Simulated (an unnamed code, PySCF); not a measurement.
# Timings for C5H6O: CCSD(T) and more

C5H6O (SMILES CC1=CCC1=O) has 12 atoms, and is taken here as neutral and with spin multiplicity 1. A run at the CCSD(T)/def2-SVP level (114 basis functions) took 18 s in the unnamed code, on 2 threads of an Arm Neoverse V2.

Neighbour distances: C–O 1.20 Å, C–C 1.34 to 1.55 Å, C–H 1.07 to 1.09 Å. NMR calculations, run with PySCF 2.14.0 (with in-house routines). Settings: density fitting. Each run used 1 thread of an Arm Neoverse V1.

| Method | Basis | Mean C shielding (ppm) | Mean H shielding (ppm) | HOMO–LUMO gap (eV) | Notes |
| --- | --- | --- | --- | --- | --- |
| PW91 | 6-311+G(2d,p) (198 functions) | 70.2 | 28.60 | 3.31 |  |
| PBE0 | pcSseg-1 (132 functions) | 71.0 | 28.38 | 5.90 | also field gradients and fields on a grid |

Another geometry was used too. Neighbour distances: C–O 1.20 Å, C–C 1.36 to 1.56 Å, C–H 1.09 to 1.10 Å. Single points, run with the unnamed code. Each one ran with 2 threads of an Arm Neoverse V2.

| Method | Basis | Energy (hartree) | Correlation energy (hartree) | Wall time | Notes |
| --- | --- | --- | --- | --- | --- |
| MP2 | def2-TZVPP (270 functions) | −268.77817 | −1.03043 | 10 s | 6 frozen orbitals |
| CCSD(T) | def2-SVP (114 functions) | −268.36317 | −0.91998 | 18 s | 6 frozen orbitals |

No cost ratio is given, since the runs differ in settings.

Neighbour distances: C–O 1.20 Å, C–C 1.34 to 1.55 Å, C–H 1.07 to 1.09 Å. Single point, computed with the unnamed code. Settings: def2-SVP (114 functions); no search from other starts. r²SCAN-D4 took 2.2 s on 2 threads of an Arm Neoverse V2. Result: energy −268.95864 hartree.

The CCSD(T)/def2-SVP run was launched with `dft run input.yaml --threads 2 --pin off --max-ram 4350MiB --events-out events.jsonl --progress --plain --runs-dir runs`.

Each time is the wall time of a single run on a shared host, where other jobs can slow it. The times of the unnamed code are those of a development build of December 2026. Unless noted, its times include a search for a lower state from other starts. The results hold for the settings shown, and need not be converged.
